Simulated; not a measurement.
# What PBE and r²SCAN cost for K2SiAs2

The system is a crystal of composition K2SiAs2. A relaxation of cell and atoms at the r²SCAN+rVV10 level (10 atoms, 6×6×6 k mesh) needed 2.7 min, on 4 threads of an Arm Neoverse V1. Every run below took under five minutes.

Starting cell: 10 atoms, space group Ibam, edges of 8.099 Å, angles of 129.3°, 70.9° and 134°, 28.99 Å³ per atom. Relaxation of cell and atoms, computed with an electronic-structure code. Further output: fields on a grid. Settings: plane waves to 500 eV with PAW; a 6×6×6 k mesh; no spin polarisation. r²SCAN+rVV10 took 2.7 min on 4 threads of an Arm Neoverse V1. Result: relaxed volume 28.99 Å³/atom, gap 1.32 eV.

Starting cell: 10 atoms, space group Ibam, edges of 8.170 Å, angles of 129.2°, 70.8° and 134.2°, 29.69 Å³ per atom. Relaxation of cell and atoms, computed with an electronic-structure code. Settings: plane waves to 420 eV with PAW; a 6×6×6 k mesh; no spin polarisation. PBE took 3.0 min on 1 thread of an Arm Neoverse V2. Result: relaxed volume 30.49 Å³/atom, gap 1.04 eV.

The r²SCAN+rVV10 run was launched with `dft run input.yaml --threads 4 --pin off --max-ram 4608MiB --backend cpu --events-out ev --progress --plain --runs-dir out`.

Times are wall-clock times, each measured once on a host shared with other jobs, which makes it rough. The program was a development build of December 2026, and later builds may differ in speed. Gaps are read on the k mesh, which can miss the band edges. Results belong to these settings; their convergence is not shown here.
